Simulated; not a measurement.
# GaBGeH: results and run times by method

GaBGeH has 4 atoms, and is taken here with a charge of +1 and with spin multiplicity 1. A run at the CCSDT/cc-pVDZ level (73 basis functions) needed 20 s, on 1 thread of an AMD EPYC. Every run below took under five minutes.

Neighbour distances: Ga–Ge 2.53 Å, B–Ge 1.89 Å, Ga–B 1.99 Å, Ga–H 1.56 Å. Single points, run with an electronic-structure code. Settings: cc-pVDZ (73 functions). Each run used 1 thread of an AMD EPYC.

| Method | Energy (hartree) | Correlation energy (hartree) | Wall time | Notes |
| --- | --- | --- | --- | --- |
| PBE | −4026.19859 | – | 46 s | unrestricted |
| r²SCAN | −4026.79988 | – | 2.2 min | unrestricted |
| HF | −4023.44284 | – | 46 s | unrestricted |
| B3LYP | −4026.93608 | – | 58 s | unrestricted |
| PBE0 | −4026.28960 | – | 51 s | unrestricted |
| ωB97M-V | −4026.60473 | – | 1.9 min | unrestricted |
| B2PLYP | −4025.97334 | – | 78 s | 29 frozen orbitals; unrestricted |
| RPA@PBE | −4023.74768 | −0.36080 | 47 s | 29 frozen orbitals; unrestricted |
| CCSDT | −4023.66320 | −0.25779 | 20 s | 29 frozen orbitals; no search from other starts |

No ratio to PBE is drawn for the higher levels, because of different settings or searches for a lower state. Some correlated runs don't start from the lowest Hartree–Fock determinant. ⟨S²⟩ of the unrestricted determinant reaches 1.14, against 0.00 for a pure spin state. The T1 diagnostic reaches 0.055, so coupled cluster is less dependable here than usual.

The CCSDT run was launched with `dft run in.yaml --threads 1 --pin off --events-out ev --progress --plain --max-ram 2393MiB`.

Each time is the wall time of a single run on a shared host, where other jobs can slow it. The program was a development build of December 2026, and later builds may differ in speed. Unless noted, its times include a search for a lower state from other starts. The results hold for the settings shown, and need not be converged.
